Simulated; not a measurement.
# Timings for CH6Cl2GeSi: HF and r²SCAN

CH6Cl2GeSi (SMILES C[SiH2][GeH]([Cl])[Cl]) has 11 atoms, and is taken here as neutral and with spin multiplicity 1. A run at the r²SCAN-D4/def2-SVP level (130 basis functions) took 2.7 s, on 2 threads of an Arm Neoverse V2. Every run below took under ten seconds.

Neighbour distances include: Ge–Cl 2.14 Å, Ge–Si 2.40 Å, Si–C 1.89 Å, Ge–H 1.56 Å. Single points, run with an electronic-structure code. Hardware for each run: 2 threads of an Arm Neoverse V2.

| Method | Basis | Energy (hartree) | Wall time | Notes |
| --- | --- | --- | --- | --- |
| r²SCAN-D4 | def2-SVP (130 functions) | −3327.92777 | 2.7 s | no search from other starts |
| HF | STO-3G (56 functions) | −3287.58317 | 0.30 s |  |

No ratio is drawn from the two times, since the runs differ in settings.

The r²SCAN-D4/def2-SVP run was launched with `dft run input.yaml --threads 2 --pin off --max-ram 4350MiB --events-out events.jsonl --progress --plain --runs-dir runs`.

Times are wall-clock times, each measured once on a host shared with other jobs, which makes it rough. The program was a development build of December 2026, and later builds may differ in speed. Unless noted, its times include a search for a lower state from other starts. The results hold for the settings shown, and need not be converged.
